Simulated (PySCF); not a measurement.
# C2H11NOSi2 at 2 levels of theory: results, times and hardware

C2H11NOSi2 (SMILES COC([SiH3])[SiH2]N) has 17 atoms, and is taken here as neutral and with spin multiplicity 1. An NMR calculation at the PBE0/pcSseg-1 level (171 basis functions) finished in 25 s in PySCF, on 1 thread of an Arm Neoverse V1. Every run below took under a minute.

Neighbour distances include: Si–N 1.72 Å, Si–C 1.90 to 1.91 Å, C–O 1.40 to 1.44 Å, Si–H 1.46 to 1.47 Å. NMR calculations with field gradients, computed with PySCF 2.14.0 (with in-house routines). Settings: pcSseg-1 (171 functions); density fitting.
- OLYP (continuum solvent, chloroform): 31 s on 1 thread of an Arm Neoverse N1; mean C shielding 119.4 ppm, mean H shielding 28.41 ppm, HOMO–LUMO gap 5.25 eV
- PBE0: 25 s on 1 thread of an Arm Neoverse V1; mean C shielding 123.2 ppm, mean H shielding 28.48 ppm, HOMO–LUMO gap 7.44 eV

No cost ratio is given, since the runs differ in hardware and settings.

Each time is the wall time of a single run on a shared host, where other jobs can slow it. The results hold for the settings shown, and need not be converged.
